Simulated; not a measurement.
# CdSb: results and run times by method

The system is a crystal of composition CdSb. A relaxation of cell and atoms at the r²SCAN level (16 atoms, 6×4×4 k mesh) needed 11 min, on 4 threads of an Intel Xeon at 2.5 GHz (Skylake/Cascade Lake).

Starting cell: 16 atoms, space group Pbca, edges of 6.541, 8.333 and 8.648 Å, angles of 90°, 29.46 Å³ per atom. Relaxations of cell and atoms, run with an electronic-structure code. Settings: a 6×4×4 k mesh; no spin polarisation.
- PBE (plane waves to 420 eV with PAW): 4.0 min on 4 threads of an Arm Neoverse V1; relaxed volume 30.31 Å³/atom, gap 0.25 eV
- r²SCAN (plane waves to 500 eV with PAW): 11 min on 4 threads of an Intel Xeon at 2.5 GHz (Skylake/Cascade Lake); relaxed volume 29.42 Å³/atom, gap 0.59 eV

No cost ratio is given, since the runs differ in hardware and settings.

The r²SCAN run was launched with `dft run input.yaml --threads 4 --pin off --max-ram 8192MiB --backend cpu --events-out ev --progress --plain --runs-dir out`.

Times are wall-clock times, each measured once on a shared host, where other jobs can slow it. The program was a development build of December 2026, and later builds may differ in speed. Gaps are read on the k mesh, which can miss the band edges. Results belong to these settings; their convergence is not shown here.
